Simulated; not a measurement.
# How long does CCSD(T) take for C5H11N?

C5H11N (SMILES CC1(N)CCC1) has 17 atoms, and is taken here as neutral and with spin multiplicity 1. A run at the CCSD(T)/def2-SVP level (139 basis functions) needed 13 s, on 2 threads of an Intel Xeon 6975P-C (Granite Rapids). Every run below took under a minute.

Neighbour distances: C–N 1.45 Å, C–C 1.53 to 1.57 Å, N–H 1.02 Å, C–H 1.10 Å. Single points, run with an electronic-structure code. Each one ran with 2 threads of an Intel Xeon 6975P-C (Granite Rapids).

| Method | Basis | Energy (hartree) | Correlation energy (hartree) | Wall time | Notes |
| --- | --- | --- | --- | --- | --- |
| MP2 | def2-TZVPP (340 functions) | −251.33521 | −1.07973 | 8.1 s | 6 frozen orbitals |
| CCSD(T) | def2-SVP (139 functions) | −250.96310 | −0.98244 | 13 s | 6 frozen orbitals |

No cost ratio is given, since the runs differ in settings.

Another geometry was used too. Neighbour distances: C–N 1.45 Å, C–C 1.53 to 1.54 Å, N–H 1.02 Å, C–H 1.09 Å. Single point, run with an electronic-structure code. Settings: def2-SVP (139 functions); no search from other starts. r²SCAN-D4 took 1.4 s on 2 threads of an Intel Xeon 6975P-C (Granite Rapids). Result: energy −251.53659 hartree, HOMO–LUMO gap 6.72 eV.

The CCSD(T)/def2-SVP run was launched with `dft run input.yaml --threads 2 --pin off --max-ram 5220MiB --events-out events.jsonl --progress --plain --runs-dir runs`.

Each time is the wall time of a single run on a shared host, where other jobs can slow it. The program was a development build of December 2026, and later builds may differ in speed. Unless noted, its times include a search for a lower state from other starts. The results hold for the settings shown, and need not be converged.
